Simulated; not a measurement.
# What HF and r²SCAN cost for C4H9AlGe

C4H9AlGe (SMILES C#C[CH]([GeH3])[AlH][CH3]) has 15 atoms, and is taken here as neutral and with spin multiplicity 1. A run at the r²SCAN-D4/def2-SVP level (151 basis functions) took 1.8 s, on 2 threads of an Intel Xeon 6975P-C (Granite Rapids).

Neighbour distances include: Ge–C 1.98 Å, Al–C 1.98 to 2.01 Å, C–C 1.20 to 1.44 Å, Ge–H 1.50 Å. Single points, run with an electronic-structure code. Each run used 2 threads of an Intel Xeon 6975P-C (Granite Rapids).
- r²SCAN-D4 (def2-SVP, 151 functions; no search from other starts): 1.8 s; energy −2476.60668 hartree, HOMO–LUMO gap 4.07 eV
- HF (STO-3G, 56 functions): 0.30 s; energy −2445.58739 hartree

No ratio is drawn from the two times, since the runs differ in settings.

The r²SCAN-D4/def2-SVP run was launched with `dft run input.yaml --threads 2 --pin off --max-ram 5220MiB --events-out events.jsonl --progress --plain --runs-dir runs`.

Times are wall-clock times, each measured once on a shared host, where other jobs can slow it. The program was a development build of December 2026, and later builds may differ in speed. Unless noted, its times include a search for a lower state from other starts. Results belong to these settings; their convergence is not shown here.
